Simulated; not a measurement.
# Ga2SnSe4: results and run times by method

The system is a crystal of composition Ga2SnSe4. A run at the r²SCAN level (7 atoms, 6×6×6 k mesh) needed 65 s, on 1 thread of an Intel Xeon Platinum 8259CL (Cascade Lake).

Cell: 7 atoms, space group I422, edges of 6.265 Å, angles of 104.6°, 104.6° and 119.7°, 26.39 Å³ per atom. Single points with forces and stress, run with an electronic-structure code. Settings: no spin polarisation. Each one ran with 1 thread of an Intel Xeon Platinum 8259CL (Cascade Lake).
- PBE (plane waves to 420 eV with PAW; 4×4×4 mesh): 11 s; gap 1.65 eV, pressure 0.0 GPa, largest force 0.005 eV/Å
- r²SCAN (plane waves to 500 eV with PAW; 6×6×6 mesh): 65 s; gap 1.66 eV, pressure −1.7 GPa, largest force 0.347 eV/Å

No ratio is drawn from the two times, since the runs differ in settings.

The r²SCAN run was launched with `dft run input.yaml --threads 1 --pin off --max-ram 2560MiB --backend cpu --events-out ev --progress --plain --runs-dir out`.

Each time is the wall time of a single run on a host shared with other jobs, which makes it rough. The program was a development build of December 2026, and later builds may differ in speed. Gaps are read on the k mesh, which can miss the band edges. Results belong to these settings; their convergence is not shown here.
